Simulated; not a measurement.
The cost of calculations on C2H6Cl4OSn

C2H6Cl4OSn has 14 atoms, and is taken here as neutral and with spin multiplicity 1. A run at the CCSD(T)/def2-TZVPP level finished in 19 s, on one NVIDIA H100 GPU and 4 threads of an AMD EPYC 7R13 (Zen 3).

Neighbour distances: Sn–Cl 2.34 to 2.35 Å, Sn–O 2.45 Å, C–O 1.42 Å, C–H 1.10 Å. Single points, computed with an electronic-structure code. Settings: def2-TZVPP; core potential.

Method     Energy (hartree)  Dipole (D)  Wall time  Hardware                                            Notes
LDA        −2202.86778       4.93        1.9 s      8 threads, Intel Xeon 6975P-C (Granite Rapids)      also forces
PBE-D4     −2209.50609       4.92        2.5 s      8 threads, Intel Xeon 6975P-C (Granite Rapids)      also forces
B97M-V     −2209.94887       5.00        8.0 s      8 threads, Intel Xeon 6975P-C (Granite Rapids)      also forces
r²SCAN-D4  −2210.31938       5.10        4.1 s      8 threads, Intel Xeon 6975P-C (Granite Rapids)      also forces
B3LYP-D4   −2210.59689       5.08        6.4 s      8 threads, Intel Xeon 6975P-C (Granite Rapids)      also forces
PBE0-D4    −2209.67360       5.09        6.2 s      8 threads, Intel Xeon 6975P-C (Granite Rapids)      also forces
ωB97M-V    −2210.23618       5.11        11 s       8 threads, Intel Xeon 6975P-C (Granite Rapids)      also forces
PBE-QIDH   −2209.11256       –           7.3 s      8 threads, Intel Xeon 6975P-C (Granite Rapids)
MP2        −2207.39585       –           5.9 s      8 threads, Intel Xeon 6975P-C (Granite Rapids)
CCSD(T)    −2207.54200       –           19 s       1 × NVIDIA H100 + 4 threads, AMD EPYC 7R13 (Zen 3)

On like hardware and at like settings, r²SCAN-D4 took about 1.6 times as long as PBE-D4, and ωB97M-V about 4.4 times. No ratio to PBE-D4 is drawn for PBE-QIDH, MP2 or CCSD(T), since the runs differ in hardware or settings.

The MP2 run was launched with:
    dft run input.yaml --threads 8 --pin off --max-ram 18432MiB --backend cpu --events-out ev --progress --plain --runs-dir out

Times are wall-clock times, each measured once on a shared host, where other jobs can slow it. Other jobs may have used the GPU too. The times of the program are those of a development build of December 2026. Unless noted, its times include a search for a lower state from other starts. The results hold for the settings shown, and need not be converged.
